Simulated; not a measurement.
The cost of calculations on GeSiO4

The system is a periodic cell of composition GeSiO4. A run at the r²SCAN level (72 atoms, 1×1×1 shifted k mesh) finished in 9.1 s, on one NVIDIA H100 GPU and 2 threads of an AMD EPYC 7R13 (Zen 3).

Cell: 72 atoms, space group P1, edges of 9.914, 9.937 and 11.088 Å, angles of 90°, 90° and 120°, 13.14 Å³ per atom. Single point with forces, populations and analysis of states, run with an electronic-structure code. Settings: plane waves to 500 eV with PAW; a 1×1×1 shifted k mesh; no spin polarisation; symmetry off. r²SCAN took 9.1 s on one NVIDIA H100 GPU and 2 threads of an AMD EPYC 7R13 (Zen 3). Result: gap 5.83 eV, largest force 0.265 eV/Å.

Starting cell: 72 atoms, space group P1, edges of 9.942, 9.942 and 11.132 Å, angles of 90°, 90° and 120°, 13.23 Å³ per atom. Relaxation of the atoms and part of the cell, run with an electronic-structure code. Further output: populations. Settings: plane waves to 420 eV with PAW; a 1×1×1 shifted k mesh; no spin polarisation; symmetry off. PBEsol took 17 s on one NVIDIA H100 GPU and 2 threads of an AMD EPYC 7R13 (Zen 3). Result: relaxed volume 13.14 Å³/atom, gap 5.06 eV.

The r²SCAN run was launched with:
    dft run in.yaml --threads 2 --pin off --max-ram 20900MiB --runs-dir r --events-out ev --progress --plain --backend cuda --devices 0, --max-vram 18GiB

Each time is the wall time of a single run on a host shared with other jobs, which makes it rough. Other jobs may have used the GPU too. The program was a development build of December 2026, and later builds may differ in speed. Gaps are read on the k mesh, which can miss the band edges. The 1×1×1 mesh is coarse, and a denser one would cost more. Results belong to these settings; their convergence is not shown here.
